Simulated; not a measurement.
# What PBE and HSE06 cost for Sr2Tl2O5

The system is a crystal of composition Sr2Tl2O5. A run at the HSE06 level (18 atoms, 4×4×2 k mesh) needed 69 s, on one NVIDIA H100 GPU and 4 threads of an AMD EPYC 7R13 (Zen 3).

Cell: 18 atoms, space group Cmc2_1, edges of 6.036, 6.036 and 13.903 Å, angles of 90°, 90° and 146.1°, 15.70 Å³ per atom. Single points with forces, stress and bands on a path, computed with an electronic-structure code. Settings: no spin polarisation. Each one ran with one NVIDIA H100 GPU and 4 threads of an AMD EPYC 7R13 (Zen 3).
- PBE (plane waves to 420 eV with PAW; 8×8×2 mesh): 4.9 s; gap 1.16 eV, pressure 3.6 GPa, largest force 0.315 eV/Å
- r²SCAN (plane waves to 500 eV with PAW; 8×8×2 mesh; also fields on a grid): 6.4 s; gap 1.45 eV, pressure 0.0 GPa, largest force 0.002 eV/Å
- HSE06 (plane waves to 420 eV with PAW; 4×4×2 mesh): 69 s; gap 2.19 eV, pressure −1.2 GPa, largest force 0.312 eV/Å
- PBE0 (plane waves to 420 eV with PAW; 4×4×2 mesh; also fields on a grid): 66 s; gap 2.88 eV, pressure −1.3 GPa, largest force 0.319 eV/Å

No ratio to PBE is drawn for r²SCAN, HSE06 or PBE0, since the runs differ in settings.

Starting cell: 18 atoms, space group Cmc2_1, edges of 6.120, 6.120 and 14.000 Å, angles of 90°, 90° and 146.1°, 16.25 Å³ per atom. Relaxation of cell and atoms, run with an electronic-structure code. Further output: fields on a grid. Settings: plane waves to 500 eV with PAW; a 6×6×2 k mesh; no spin polarisation. r²SCAN took 16 s on one NVIDIA H100 GPU and 4 threads of an AMD EPYC 7R13 (Zen 3). Result: relaxed volume 15.70 Å³/atom, gap 1.45 eV.

Times are wall-clock times, each measured once on a host shared with other jobs, which makes it rough. Other jobs may have used the GPU too. The program was a development build of December 2026, and later builds may differ in speed. Gaps are read on the k mesh, which can miss the band edges. Results belong to these settings; their convergence is not shown here.
